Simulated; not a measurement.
# How long does CCSD(T) take for Cu2H?

Cu2H has 3 atoms, and is taken here with a charge of +1 and with spin multiplicity 5, which need not be its ground state. A run at the CCSD(T)/def2-TZVPP level (142 basis functions) needed 33 s, on 4 threads of an Arm Neoverse N1, building on an earlier run.

No bond of normal length joins Cu, Cu and H, which come within 7.94 Å. Single points, run with an electronic-structure code. Settings: unrestricted; no search from other starts. Each run used 4 threads of an Arm Neoverse N1.

| Method | Basis | Energy (hartree) | Correlation energy (hartree) | Wall time | Notes |
| --- | --- | --- | --- | --- | --- |
| PBE-D4 | def2-TZVP (96 functions) | −3280.68125 | – | 8.0 s | started from an earlier run |
| B97M-V | def2-TZVP (96 functions) | −3280.48839 | – | 55 s | started from an earlier run |
| r²SCAN-D4 | def2-TZVP (96 functions) | −3281.13711 | – | 22 s | started from an earlier run |
| HF | STO-3G (37 functions) | −3241.20240 | – | 1.7 s |  |
| HSE06-D4 | def2-TZVP (96 functions) | −3280.65712 | – | 8.0 s | started from an earlier run |
| r²SCAN0-D4 | def2-TZVP (96 functions) | −3281.01295 | – | 19 s | started from an earlier run |
| r²SCANh-D4 | def2-TZVP (96 functions) | −3281.08670 | – | 19 s | started from an earlier run |
| PBE-QIDH | def2-TZVP (96 functions) | −3280.03139 | – | 21 s | 18 frozen orbitals; started from an earlier run |
| MP2 | def2-TZVP (96 functions) | −3278.74563 | −0.68202 | 14 s | 18 frozen orbitals; started from an earlier run |
| CCSD(T) | def2-TZVPP (142 functions) | −3278.83480 | −0.76895 | 33 s | 18 frozen orbitals; started from an earlier run |

No ratio to PBE-D4/def2-TZVP is drawn for the higher levels, because of different settings or a start from an earlier run. ⟨S²⟩ of the unrestricted determinant reaches 7.00, against 6.00 for a pure spin state.

The CCSD(T)/def2-TZVPP run was launched with `dft run in.yaml --threads 4 --pin off --events-out ev --progress --plain --max-ram 3916MiB`.

Each time is the wall time of a single run on a shared host, where other jobs can slow it. The program was a development build of December 2026, and later builds may differ in speed. The results hold for the settings shown, and need not be converged.
